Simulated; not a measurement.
# The cost of calculations on SiPH5SO

SiPH5SO (SMILES OP([SiH3])S) has 9 atoms, and is taken here as neutral and with spin multiplicity 1. A run at the CCSD(T)/def2-TZVPP level (227 basis functions) finished in 79 s, on 2 threads of an AMD EPYC 9R14 (Zen 4). Every run below took under five minutes.

Neighbour distances include: P–S 2.11 Å, Si–P 2.28 Å, P–O 1.65 Å, S–H 1.35 Å. Single points, computed with an electronic-structure code. Hardware for each run: 2 threads of an AMD EPYC 9R14 (Zen 4).

| Method | Basis | Energy (hartree) | Correlation energy (hartree) | HOMO–LUMO gap (eV) | Dipole (D) | Wall time | Notes |
| --- | --- | --- | --- | --- | --- | --- | --- |
| LDA | def2-TZVPP (227 functions) | −1103.01064 | – | 4.46 | – | 1.4 s |  |
| BLYP-D4 | def2-TZVPP (227 functions) | −1107.36078 | – | 4.56 | – | 2.2 s |  |
| B97M-V | def2-TZVPP (227 functions) | −1107.08108 | – | 5.07 | – | 9.5 s |  |
| r²SCAN-D4 | def2-TZVPP (227 functions) | −1107.25216 | – | 5.05 | 0.88 | 4.9 s | also forces |
| CAM-B3LYP-D4 | def2-TZVPP (227 functions) | −1107.37073 | – | 8.84 | – | 3.6 s |  |
| HSE06-D4 | def2-TZVPP (227 functions) | −1106.87798 | – | 5.78 | – | 3.3 s |  |
| PBE0-D4 | def2-TZVPP (227 functions) | −1106.90283 | – | 6.55 | – | 3.5 s |  |
| B2PLYP | def2-TZVPP (227 functions) | −1106.94183 | – | – | – | 6.0 s | 16 frozen orbitals |
| MP2 | def2-QZVPP (417 functions) | −1105.86441 | −0.75718 | – | – | 19 s | 16 frozen orbitals |
| RPA@PBE | def2-TZVPP (227 functions) | −1106.20691 | −1.19771 | – | – | 4.5 s | 16 frozen orbitals |
| CCSD(T) | def2-TZVPP (227 functions) | −1105.85567 | −0.78275 | – | – | 79 s | 16 frozen orbitals |

With matching settings and hardware, B2PLYP/def2-TZVPP took about 4.3 times as long as LDA/def2-TZVPP, RPA@PBE/def2-TZVPP about 3.2 times and CCSD(T)/def2-TZVPP about 56 times. No ratio to LDA/def2-TZVPP is drawn for r²SCAN-D4/def2-TZVPP or MP2/def2-QZVPP, since the runs differ in settings.

The CCSD(T)/def2-TZVPP run was launched with `dft run in.yaml --threads 2 --pin off --events-out ev --progress --plain --max-ram 4352MiB`.

Times are wall-clock times, each measured once on a shared host, where other jobs can slow it. The times of the program are those of a development build of December 2026. Unless noted, its times include a search for a lower state from other starts. The results hold for the settings shown, and need not be converged.
